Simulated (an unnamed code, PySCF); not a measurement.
# Timings for Ge3Si7H16: PBE, CCSD(T) and more

Ge3Si7H16 has 26 atoms, and is taken here as neutral and with spin multiplicity 1. A run at the CCSD(T)/def2-TZVP level (437 basis functions) needed 78 s in the unnamed code, on one NVIDIA H100 GPU and 4 threads of an AMD EPYC 7R13 (Zen 3).

Neighbour distances include: Ge–Ge 2.60 to 2.65 Å, Ge–Si 2.39 to 2.46 Å, Si–Si 2.34 to 2.36 Å, Ge–H 1.53 to 1.62 Å. The geometry comes from a search for a transition state. Single points, computed with the unnamed code. Each one ran with one NVIDIA H100 GPU and 4 threads of an AMD EPYC 7R13 (Zen 3).

| Method | Basis | Energy (hartree) | Dipole (D) | Wall time | Notes |
| --- | --- | --- | --- | --- | --- |
| LDA | def2-TZVPP | −8249.50935 | 3.23 | 3.2 s | also forces |
| PBE-D4 | def2-TZVPP | −8265.21648 | 3.23 | 3.4 s | also forces |
| B97M-V | def2-TZVPP | −8265.49668 | 3.38 | 5.4 s | also forces |
| r²SCAN-D4 | def2-TZVPP | −8266.97631 | 3.34 | 4.0 s | also forces |
| B3LYP-D4 | def2-TZVPP | −8267.51466 | 3.37 | 4.5 s | also forces |
| PBE0-D4 | def2-TZVPP | −8265.57909 | 3.42 | 4.3 s | also forces |
| ωB97M-V | def2-TZVPP | −8266.62620 | 3.54 | 7.5 s | also forces |
| B2PLYP | def2-TZVPP | −8265.17944 | – | 5.8 s |  |
| MP2 | def2-TZVPP | −8259.63107 | – | 4.1 s |  |
| CCSD(T) | def2-TZVP (437 functions) | −8259.77634 | – | 78 s |  |

No ratio to PBE-D4/def2-TZVPP is drawn for the higher levels, because of different settings or a GPU on a shared host.

Another geometry was used too. Neighbour distances include: Ge–Ge 2.61 to 2.70 Å, Ge–Si 2.39 to 2.46 Å, Si–Si 2.34 to 2.35 Å, Ge–H 1.53 to 1.61 Å. The geometry comes from a search for a transition state. Single points, computed with PySCF 2.14.0. Settings: def2-TZVPP (662 functions); density fitting. Each one ran with 8 threads of an Intel Xeon Platinum 8488C (Sapphire Rapids).

| Method | Energy (hartree) | HOMO–LUMO gap (eV) | Dipole (D) | Notes |
| --- | --- | --- | --- | --- |
| PBE-D4 | −8265.21628 | 1.72 | 3.03 |  |
| r²SCAN-D4 | −8266.97571 | 1.93 | 3.12 |  |
| ωB97M-V | −8266.62604 | 6.71 | 3.27 |  |
| PBE-QIDH | −8263.78616 | – | – | 77 frozen orbitals |

The PBE-QIDH/def2-TZVPP run was launched with `python input.py`.

Each time is the wall time of a single run on a host shared with other jobs, which makes it rough. Other jobs may have used the GPU too. The times of the unnamed code are those of a development build of December 2026. Unless noted, its times include a search for a lower state from other starts. The results hold for the settings shown, and need not be converged.
